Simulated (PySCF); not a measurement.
# C2H6AlAs: results and run times by method

C2H6AlAs (SMILES C#[C][AlH2-][AsH3+]) has 10 atoms, and is taken here as neutral and with spin multiplicity 1. An NMR calculation at the B3LYP/pcSseg-2 level (262 basis functions) needed 28 s in PySCF, on 1 thread of an Arm Neoverse V1.

Neighbour distances include: Al–As 2.63 Å, Al–C 1.94 Å, C–C 1.22 Å, As–H 1.51 Å. NMR calculations, computed with PySCF 2.14.0 (with in-house routines). Settings: pcSseg-2 (262 functions); density fitting.

| Method | Mean C shielding (ppm) | Mean H shielding (ppm) | HOMO–LUMO gap (eV) | Wall time | Hardware |
| --- | --- | --- | --- | --- | --- |
| OPBE | 86.1 | 27.65 | 4.99 | 36 s | 1 thread, Arm Neoverse V1 |
| PBE | 77.8 | 27.61 | 4.88 | 38 s | 1 thread, Arm Neoverse V1 |
| B3LYP | 77.1 | 27.93 | 6.42 | 28 s | 1 thread, Arm Neoverse V1 |
| PBE0 | 79.9 | 27.72 | 6.88 | 32 s | 1 thread, Arm Neoverse V2 |

On like hardware and at like settings, B3LYP took about 0.74 times as long as PBE. A ratio under one can come from fewer iterations or a quieter host. No ratio to PBE is drawn for PBE0, since the runs differ in hardware.

Each time is the wall time of a single run on a shared host, where other jobs can slow it. Results belong to these settings; their convergence is not shown here.
